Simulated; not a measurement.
# Timings for C2H3AlF2O: LDA, CCSD(T) and more

C2H3AlF2O (SMILES FC1(F)O[CH]1[AlH2]) has 9 atoms, and is taken here as neutral and with spin multiplicity 1. A run at the CCSD(T)/def2-TZVPP level (239 basis functions) needed 95 s, on 4 threads of an Intel Xeon Platinum 8488C (Sapphire Rapids). Every run below took under five minutes.

Neighbour distances include: Al–C 1.97 Å, C–F 1.33 to 1.34 Å, C–O 1.34 to 1.51 Å, C–C 1.45 Å. Single points, computed with an electronic-structure code. Each run used 4 threads of an Intel Xeon Platinum 8488C (Sapphire Rapids).

| Method | Basis | Energy (hartree) | Correlation energy (hartree) | HOMO–LUMO gap (eV) | Dipole (D) | Wall time | Notes |
| --- | --- | --- | --- | --- | --- | --- | --- |
| LDA | def2-TZVPP (239 functions) | −591.89674 | – | 3.99 | – | 1.2 s |  |
| revPBE-D4 | def2-TZVPP (239 functions) | −595.30899 | – | 4.16 | – | 1.7 s |  |
| B97M-V | def2-TZVPP (239 functions) | −595.31026 | – | 4.65 | – | 5.5 s |  |
| r²SCAN-D4 | def2-TZVPP (239 functions) | −595.26701 | – | 4.73 | 2.28 | 2.9 s | also forces |
| HSE06-D4 | def2-TZVPP (239 functions) | −594.96254 | – | 5.63 | – | 2.7 s |  |
| LC-ωPBE | def2-TZVPP (239 functions) | −595.16832 | – | 11.24 | – | 2.1 s |  |
| PBE0-D4 | def2-TZVPP (239 functions) | −594.98429 | – | 6.40 | – | 2.4 s |  |
| PBE-QIDH | def2-TZVPP (239 functions) | −594.84088 | – | – | – | 4.9 s | 10 frozen orbitals |
| MP2 | def2-QZVPP (445 functions) | −594.47364 | −1.21489 | – | – | 20 s | 10 frozen orbitals |
| RPA@PBE | def2-TZVPP (239 functions) | −594.90597 | −1.74606 | – | – | 6.5 s | 10 frozen orbitals |
| CCSD(T) | def2-TZVPP (239 functions) | −594.42175 | −1.18539 | – | – | 95 s | 10 frozen orbitals |

With matching settings and hardware, PBE-QIDH/def2-TZVPP took about 4.1 times as long as LDA/def2-TZVPP, RPA@PBE/def2-TZVPP about 5.4 times and CCSD(T)/def2-TZVPP about 79 times. No ratio to LDA/def2-TZVPP is drawn for r²SCAN-D4/def2-TZVPP or MP2/def2-QZVPP, since the runs differ in settings.

Times are wall-clock times, each measured once on a host shared with other jobs, which makes it rough. The times of the program are those of a development build of December 2026. Unless noted, its times include a search for a lower state from other starts. The results hold for the settings shown, and need not be converged.
